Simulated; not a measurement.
# How long does CCSD(T) take for C5H6Se2?

C5H6Se2 (SMILES C=C1[Se]C=C(C)[Se]1) has 13 atoms, and is taken here as neutral and with spin multiplicity 1. A run at the CCSD(T)/def2-SVP level (164 basis functions) needed 80 s, on 4 threads of an Arm Neoverse V1. Every run below took under five minutes.

Neighbour distances: C–Se 1.89 to 1.92 Å, C–C 1.35 to 1.50 Å, C–H 1.10 to 1.11 Å. Single points, run with an electronic-structure code. Hardware for each run: 4 threads of an Arm Neoverse V1.
- MP2 (def2-TZVPP, 335 functions; 23 frozen orbitals): 15 s; energy −4993.89178 hartree, correlation energy −1.35978 hartree
- CCSD(T) (def2-SVP, 164 functions; 23 frozen orbitals): 80 s; energy −4992.94577 hartree, correlation energy −1.22432 hartree

No ratio is drawn from the two times, since the runs differ in settings.

Another geometry was used too. Neighbour distances: C–Se 1.89 to 1.92 Å, C–C 1.33 to 1.49 Å, C–H 1.08 to 1.09 Å. Single point, run with an electronic-structure code. Settings: def2-SVP (164 functions); no search from other starts. r²SCAN-D4 took 3.3 s on 4 threads of an Arm Neoverse V1. Result: energy −4996.35555 hartree.

The CCSD(T)/def2-SVP run was launched with `dft run input.yaml --threads 4 --pin off --max-ram 7830MiB --events-out events.jsonl --progress --plain --runs-dir runs`.

Times are wall-clock times, each measured once on a shared host, where other jobs can slow it. The program was a development build of December 2026, and later builds may differ in speed. Unless noted, its times include a search for a lower state from other starts. The results hold for the settings shown, and need not be converged.
